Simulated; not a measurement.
Timings for InSi2H7O: r²SCAN, CCSD(T) and more

InSi2H7O (SMILES [SiH3]O[SiH2][InH2]) has 11 atoms, and is taken here as neutral and with spin multiplicity 1. A run at the CCSD(T)/def2-SVP level (111 basis functions) needed 6.6 s, on 2 threads of an Intel Xeon 6975P-C (Granite Rapids). Every run below took under ten seconds.

Neighbour distances: In–Si 2.61 Å, Si–O 1.65 to 1.70 Å, In–H 1.74 Å, Si–H 1.49 to 1.52 Å. Single points, run with an electronic-structure code. Settings: core potential. Each run used 2 threads of an Intel Xeon 6975P-C (Granite Rapids).

Method   Basis                       Energy (hartree)  Correlation energy (hartree)  HOMO–LUMO gap (eV)  Dipole (D)  Wall time  Notes
PBE0     def2-TZVPD (245 functions)  −848.32022        –                             5.11                0.49        6.3 s      also forces
MP2      def2-TZVPP (263 functions)  −846.91146        −0.78347                      –                   –           5.1 s      15 frozen orbitals
CCSD(T)  def2-SVP (111 functions)    −846.35954        −0.54979                      –                   –           6.6 s      15 frozen orbitals

No ratio to PBE0/def2-TZVPD is drawn for MP2/def2-TZVPP or CCSD(T)/def2-SVP, since the runs differ in settings.

Another geometry was used too. Neighbour distances: In–Si 2.61 Å, Si–O 1.62 to 1.63 Å, In–H 1.79 Å, Si–H 1.46 to 1.48 Å. Single point, run with an electronic-structure code. Settings: def2-SVP (111 functions); no search from other starts; core potential. r²SCAN-D4 took 1.1 s on 2 threads of an Intel Xeon 6975P-C (Granite Rapids). Result: energy −848.30709 hartree, HOMO–LUMO gap 3.68 eV.

The CCSD(T)/def2-SVP run was launched with:
    dft run input.yaml --threads 2 --pin off --max-ram 4350MiB --events-out events.jsonl --progress --plain --runs-dir runs

Each time is the wall time of a single run on a shared host, where other jobs can slow it. The program was a development build of December 2026, and later builds may differ in speed. Unless noted, its times include a search for a lower state from other starts. Results belong to these settings; their convergence is not shown here.
